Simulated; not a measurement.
# What PBE and CCSD(T) cost for C3H5S

C3H5S (SMILES S[C+]1CC1) has 9 atoms, and is taken here with a charge of +1 and with spin multiplicity 1. A run at the CCSD(T)/def2-TZVPP level (205 basis functions) finished in 22 s, on 2 threads of an Intel Xeon 6975P-C (Granite Rapids). Every run below took under a minute.

Neighbour distances: C–S 1.61 Å, C–C 1.44 to 1.52 Å, S–H 1.36 Å, C–H 1.09 Å. Single points, run with an electronic-structure code. Settings: def2-TZVPP (205 functions). Hardware for each run: 2 threads of an Intel Xeon 6975P-C (Granite Rapids).
- PBE-D4: 1.4 s; energy −514.90632 hartree
- r²SCAN-D4: 2.3 s; energy −515.12929 hartree
- B3LYP-D4: 1.6 s; energy −515.25519 hartree
- PBE0-D4: 1.6 s; energy −514.94894 hartree, HOMO–LUMO gap 6.41 eV
- ωB97M-V: 4.2 s; energy −515.14398 hartree
- CCSD(T) (8 frozen orbitals): 22 s; energy −514.48665 hartree, correlation energy −0.71412 hartree

With matching settings and hardware, r²SCAN-D4 took about 1.7 times as long as PBE-D4, ωB97M-V about 3.1 times and CCSD(T) about 16 times.

The CCSD(T) run was launched with `dft run in.yaml --threads 2 --pin off --events-out ev --progress --plain --max-ram 4352MiB`.

Each time is the wall time of a single run on a host shared with other jobs, which makes it rough. The program was a development build of December 2026, and later builds may differ in speed. Unless noted, its times include a search for a lower state from other starts. Results belong to these settings; their convergence is not shown here.
